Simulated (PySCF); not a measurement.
# Timings for C8H13FO: ωB97X-D and CAM-B3LYP

C8H13FO (SMILES CC1CC2OC2C(C)(F)C1) has 23 atoms, and is taken here as neutral and with spin multiplicity 1. An NMR calculation at the CAM-B3LYP/pcSseg-1 level (235 basis functions) finished in 57 s in PySCF, on 1 thread of an Intel Xeon Platinum 8581C (Emerald Rapids). Every run below took under five minutes.

Neighbour distances: C–F 1.40 Å, C–O 1.40 Å, C–C 1.47 to 1.53 Å, C–H 1.09 to 1.10 Å. NMR calculations, computed with PySCF 2.14.0 (with in-house routines). Settings: pcSseg-1 (235 functions); density fitting. Each one ran with 1 thread of an Intel Xeon Platinum 8581C (Emerald Rapids).

| Method | Mean C shielding (ppm) | Mean H shielding (ppm) | HOMO–LUMO gap (eV) | Wall time | Notes |
| --- | --- | --- | --- | --- | --- |
| CAM-B3LYP | 140.2 | 30.01 | 11.73 | 57 s | continuum solvent, acetone |
| ωB97X-D | 143.0 | 30.07 | 13.21 | 70 s | continuum solvent, dimethylsulfoxide |

No ratio is drawn from the two times, since the runs differ in settings.

Times are wall-clock times, each measured once on a host shared with other jobs, which makes it rough. Results belong to these settings; their convergence is not shown here.
